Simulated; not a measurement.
# C3H9BrGe at 3 levels of theory: results, times and hardware

C3H9BrGe (SMILES C[CH2][GeH]([CH3])[Br]) has 14 atoms, and is taken here as neutral and with spin multiplicity 1. A run at the CCSD(T)/def2-SVP level (151 basis functions) needed 39 s, on 4 threads of an Arm Neoverse V1.

Neighbour distances include: Ge–Br 2.35 Å, Ge–C 1.96 to 1.97 Å, C–C 1.53 Å, Ge–H 1.56 Å. Single points, run with an electronic-structure code. Each one ran with 4 threads of an Arm Neoverse V1.

| Method | Basis | Energy (hartree) | Correlation energy (hartree) | Wall time | Notes |
| --- | --- | --- | --- | --- | --- |
| MP2 | def2-TZVPP (315 functions) | −4767.80362 | −1.06944 | 8.4 s | 21 frozen orbitals |
| CCSD(T) | def2-SVP (151 functions) | −4766.99677 | −0.97308 | 39 s | 21 frozen orbitals |

No cost ratio is given, since the runs differ in settings.

Another geometry was used too. Neighbour distances include: Ge–Br 2.30 Å, Ge–C 1.98 to 2.00 Å, C–C 1.52 Å, Ge–H 1.53 Å. Single point, run with an electronic-structure code. Settings: def2-SVP (151 functions); no search from other starts. r²SCAN-D4 took 2.1 s on 4 threads of an Arm Neoverse V1. Result: energy −4770.20295 hartree.

The CCSD(T)/def2-SVP run was launched with `dft run input.yaml --threads 4 --pin off --max-ram 7830MiB --events-out events.jsonl --progress --plain --runs-dir runs`.

Times are wall-clock times, each measured once on a host shared with other jobs, which makes it rough. The times of the program are those of a development build of December 2026. Unless noted, its times include a search for a lower state from other starts. Results belong to these settings; their convergence is not shown here.
